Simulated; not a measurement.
# The cost of calculations on LiIn16O24

The system is a supercell of composition LiIn16O24. A run at the HSE06 level (41 atoms, 1×1×1 shifted k mesh) took 2.6 min, on 8 threads of an Arm Neoverse V2, building on an earlier run. Every run below took under five minutes.

Cell: 41 atoms, edges of 8.910 Å, angles of 109.5°, 13.28 Å³ per atom. Single points with forces, computed with an electronic-structure code. Settings: a 1×1×1 shifted k mesh; spin-polarised; total moment held. Each run used 8 threads of an Arm Neoverse V2.
- PBE (plane waves to 550 eV with PAW (an earlier set)): 14 s; gap 0.19 eV, largest force 0.027 eV/Å, net moment 1.00 μB
- r²SCAN (plane waves to 500 eV with PAW (an earlier set)): 17 s; gap 0.32 eV, largest force 0.128 eV/Å, net moment 1.00 μB
- HSE06 (plane waves to 420 eV with PAW (an earlier set); started from an earlier run; also populations, field gradients and analysis of states): 2.6 min; gap 0.80 eV, largest force 0.209 eV/Å, net moment 1.00 μB

No ratio to PBE is drawn for r²SCAN or HSE06, since the runs differ in settings. At one k point in this cell, the results of HSE06 may be off.

The HSE06 run was launched with `dft run input.yaml --threads 8 --pin off --max-ram 18841MiB --backend cpu --events-out ev --progress --plain --runs-dir out`.

Times are wall-clock times, each measured once on a host shared with other jobs, which makes it rough. The program was a development build of December 2026, and later builds may differ in speed. With spin, its times can include a search for a lower state. Gaps lie between the cell's highest filled and lowest empty level on the k mesh. The 1×1×1 mesh is coarse, and a denser one would cost more. Results belong to these settings; their convergence is not shown here.
